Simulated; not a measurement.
What PBE and PBE0 cost for C40H36N6Si2

C40H36N6Si2 (SMILES C[Si](C)(C)C#Cc1ccc(-c2ccc(-c3ccc(-c4ccc(-c5ccc(-c6ccc(C#C[Si](C)(C)C)nc6)nc5)nc4)nc3)nc2)nc1) has 84 atoms, and is taken here as neutral and with spin multiplicity 3, which need not be its ground state. A run at the PBE0-D4/def2-SVP level (860 basis functions) needed 32 s, on one NVIDIA H100 GPU and 4 threads of an AMD EPYC 7R13 (Zen 3). Every run below took under a minute.

Neighbour distances: Si–C 1.85 to 1.88 Å, C–N 1.32 to 1.35 Å, C–C 1.23 to 1.48 Å, C–H 1.09 to 1.10 Å. Single points, computed with an electronic-structure code. Settings: def2-SVP (860 functions); unrestricted; no search from other starts; density fitting. Each run used one NVIDIA H100 GPU and 4 threads of an AMD EPYC 7R13 (Zen 3).

Method   Energy (hartree)  Wall time  Notes
PBE-D4   −2449.30936       18 s       started from an earlier run
PBE0-D4  −2449.48771       32 s

No cost ratio is given, since the runs differ in settings.

The PBE0-D4 run was launched with:
    dft run in.yaml --threads 4 --pin off --events-out ev --progress --plain --max-ram 66560MiB --backend cuda --devices 0, --max-vram 37GiB

Times are wall-clock times, each measured once on a host shared with other jobs, which makes it rough. Other jobs may have used the GPU too. The times of the program are those of a development build of December 2026. The results hold for the settings shown, and need not be converged.
